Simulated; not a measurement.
# The cost of calculations on Si2N2H7SF

Si2N2H7SF has 13 atoms, and is taken here with a charge of +1 and with spin multiplicity 2. A run at the CCSD(T)/def2-TZVPP level (317 basis functions) needed 23 s, on one NVIDIA H100 GPU and 2 threads of an AMD EPYC 7R13 (Zen 3).

Neighbour distances include: Si–S 2.11 to 2.16 Å, Si–F 1.61 Å, Si–N 1.69 to 1.71 Å, Si–H 1.48 Å. Single points, run with an electronic-structure code. Settings: unrestricted. Each run used one NVIDIA H100 GPU and 2 threads of an AMD EPYC 7R13 (Zen 3).

| Method | Basis | Energy (hartree) | Correlation energy (hartree) | Wall time | Notes |
| --- | --- | --- | --- | --- | --- |
| PBE-D4 | def2-TZVPP (317 functions) | −1190.04218 | – | 15 s |  |
| r²SCAN-D4 | def2-TZVPP (317 functions) | −1190.55604 | – | 14 s |  |
| B3LYP-D4 | def2-TZVPP (317 functions) | −1190.80530 | – | 10 s |  |
| PBE0-D4 | def2-TZVPP (317 functions) | −1190.12532 | – | 9.0 s |  |
| ωB97M-V | def2-TZVPP (317 functions) | −1190.58377 | – | 12 s |  |
| B2PLYP | def2-TZVPP (317 functions) | −1190.21180 | – | 7.5 s | 18 frozen orbitals |
| MP2 | def2-QZVPP (591 functions) | −1189.01580 | −1.14221 | 10 s | 18 frozen orbitals |
| CCSD(T) | def2-TZVPP (317 functions) | −1188.98931 | −1.15602 | 23 s | 18 frozen orbitals |

No ratio to PBE-D4/def2-TZVPP is drawn for the higher levels, because of different settings or searches for a lower state.

The CCSD(T)/def2-TZVPP run was launched with `dft run in.yaml --threads 2 --pin off --events-out ev --progress --plain --max-ram 20480MiB --backend cuda --devices 0, --max-vram 18GiB`.

Each time is the wall time of a single run on a shared host, where other jobs can slow it. Other jobs may have used the GPU too. The program was a development build of December 2026, and later builds may differ in speed. Unless noted, its times include a search for a lower state from other starts. Results belong to these settings; their convergence is not shown here.
